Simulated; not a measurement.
# The cost of calculations on C4H10O

C4H10O (SMILES CCOCC) has 15 atoms, and is taken here as neutral and with spin multiplicity 3, which need not be its ground state. A run at the CCSD(T)/cc-pVDZ level (120 basis functions) finished in 11 min, on 1 thread of an Arm Neoverse V1.

Neighbour distances: C–O 1.41 Å, C–C 1.51 to 1.52 Å, C–H 1.09 to 1.10 Å. Single points, run with an electronic-structure code. Settings: cc-pVDZ (120 functions); unrestricted.

| Method | Energy (hartree) | Correlation energy (hartree) | Wall time | Hardware | Notes |
| --- | --- | --- | --- | --- | --- |
| BLYP | −233.27191 | – | 34 s | 1 thread, Arm Neoverse V1 |  |
| PBE | −233.08704 | – | 33 s | 1 thread, Arm Neoverse V1 |  |
| r²SCAN | −233.24998 | – | 64 s | 1 thread, Arm Neoverse V1 |  |
| HF | −231.86107 | – | 32 s | 1 thread, Arm Neoverse V1 |  |
| B3LYP | −233.38881 | – | 14 s | 1 thread, Arm Neoverse V2 |  |
| MP2 | −232.60567 | −0.74460 | 20 s | 1 thread, Arm Neoverse V1 | 5 frozen orbitals |
| CCSD(T) | −232.71114 | −0.85007 | 11 min | 1 thread, Arm Neoverse V1 | 5 frozen orbitals |

No ratio to PBE is drawn for the higher levels, because of different hardware or settings or searches for a lower state. MP2 gives 88 % of the correlation energy of CCSD(T).

The CCSD(T) run was launched with `dft run molecule.yaml --threads 1 --pin off --max-ram 3480MiB --events-out events.jsonl --progress --plain --runs-dir runs`.

Times are wall-clock times, each measured once on a host shared with other jobs, which makes it rough. The times of the program are those of a development build of December 2026. Unless noted, its times include a search for a lower state from other starts. Results belong to these settings; their convergence is not shown here.
